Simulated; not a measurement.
# Timings for CH4AlF3O: r²SCAN, CCSD(T) and more

CH4AlF3O (SMILES [OH2+][CH2][Al-]([F])([F])[F]) has 10 atoms, and is taken here as neutral and with spin multiplicity 1. A run at the CCSD(T)/def2-SVP level (108 basis functions) took 16 s, on 2 threads of an Arm Neoverse V1.

Neighbour distances include: Al–F 1.66 to 1.73 Å, Al–C 2.01 Å, C–O 1.54 Å, O–H 1.01 Å. Single points, run with an electronic-structure code. Hardware for each run: 2 threads of an Arm Neoverse V1.

| Method | Basis | Energy (hartree) | Correlation energy (hartree) | Wall time | Notes |
| --- | --- | --- | --- | --- | --- |
| MP2 | def2-TZVPP (253 functions) | −656.94018 | −1.27044 | 6.6 s | 10 frozen orbitals |
| CCSD(T) | def2-SVP (108 functions) | −656.07964 | −1.01499 | 16 s | 10 frozen orbitals |

No ratio is drawn from the two times, since the runs differ in settings.

Another geometry was used too. Neighbour distances include: Al–F 1.64 to 1.69 Å, Al–C 2.07 Å, C–O 1.50 Å, O–H 0.99 Å. Single point, run with an electronic-structure code. Settings: def2-SVP (108 functions); no search from other starts. r²SCAN-D4 took 2.3 s on 2 threads of an Arm Neoverse V1. Result: energy −657.26511 hartree, HOMO–LUMO gap 7.03 eV.

The CCSD(T)/def2-SVP run was launched with `dft run input.yaml --threads 2 --pin off --max-ram 5220MiB --events-out events.jsonl --progress --plain --runs-dir runs`.

Each time is the wall time of a single run on a shared host, where other jobs can slow it. The times of the program are those of a development build of December 2026. Unless noted, its times include a search for a lower state from other starts. The results hold for the settings shown, and need not be converged.
